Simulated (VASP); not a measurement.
# Re3Cu: results and run times by method

The system is a crystal of composition Re3Cu. A run at the r²SCAN level (4 atoms, 6×6×6 k mesh) took 73 s in VASP, with 1 MPI rank on an Intel Xeon. Every run below took under five minutes.

Cell: 4 atoms, space group Pm-3m, edges of 3.843 Å, angles of 90°, 14.19 Å³ per atom. Single points with fields on a grid, run with VASP 6.6.1. Settings: a 12×12×12 k mesh; no spin polarisation.
- PBE (plane waves to 520 eV with PAW (Cu, Re)): 4.0 min with 1 MPI rank on an Intel Xeon Platinum 8259CL (Cascade Lake); no gap, pressure 0.0 GPa
- PBEsol (plane waves to 600 eV with PAW (Cu, Re)): 1.9 min with 1 MPI rank on an Intel Xeon; no gap, pressure −9.1 GPa

No ratio is drawn from the two times, since the runs differ in hardware and settings.

Another cell: 4 atoms, space group Pm-3m, edges of 3.819 Å, angles of 90°, 13.93 Å³ per atom. Single point, run with VASP 6.6.1. Settings: plane waves to 660 eV with PAW (Cu, Re); a 6×6×6 k mesh; no spin polarisation. r²SCAN took 73 s with 1 MPI rank on an Intel Xeon. Result: no gap, pressure 0.3 GPa.

The time of r²SCAN includes a first step with PBE, which took 24 s.

Each step of the r²SCAN run was launched with `mpirun -np 1 vasp_std > vasp.out`.

Each time is the wall time of a single run on a shared host, where other jobs can slow it. Results belong to these settings; their convergence is not shown here.
